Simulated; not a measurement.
# How long does CCSD(T) take for CH2PSi?

CH2PSi (SMILES C1=P[SiH]1) has 5 atoms, and is taken here as neutral and with spin multiplicity 2. A run at the CCSD(T)/def2-TZVP level (117 basis functions) took 17 s, on 1 thread of an Intel Xeon 6975P-C (Granite Rapids).

Neighbour distances include: Si–P 2.30 Å, C–P 1.69 Å, Si–C 1.86 Å, Si–H 1.48 Å. Single points, computed with an electronic-structure code. Settings: unrestricted. Each run used 1 thread of an Intel Xeon 6975P-C (Granite Rapids).

| Method | Basis | Energy (hartree) | Wall time | Notes |
| --- | --- | --- | --- | --- |
| r²SCAN-D4 | def2-SVP (60 functions) | −669.75051 | 1.4 s | no search from other starts |
| HF | STO-3G (25 functions) | −660.95054 | 0.18 s |  |

No cost ratio is given, since the runs differ in settings. ⟨S²⟩ of the unrestricted determinant reaches 1.37, against 0.75 for a pure spin state.

Another geometry was used too. Neighbour distances include: Si–P 2.25 Å, C–P 1.70 Å, Si–C 1.82 Å, Si–H 1.51 Å. Single point, computed with an electronic-structure code. Settings: def2-TZVP (117 functions); unrestricted. CCSD(T) (11 frozen orbitals) took 17 s on 1 thread of an Intel Xeon 6975P-C (Granite Rapids). Result: energy −669.08500 hartree, correlation energy −0.44064 hartree.

⟨S²⟩ of the unrestricted determinant reaches 1.00, against 0.75 for a pure spin state. The T1 diagnostic reaches 0.049, so coupled cluster is less dependable here than usual.

The CCSD(T)/def2-TZVP run was launched with `dft run input.yaml --threads 1 --pin off --max-ram 2610MiB --events-out events.jsonl --progress --plain --runs-dir runs`.

Times are wall-clock times, each measured once on a shared host, where other jobs can slow it. The program was a development build of December 2026, and later builds may differ in speed. Unless noted, its times include a search for a lower state from other starts. Results belong to these settings; their convergence is not shown here.
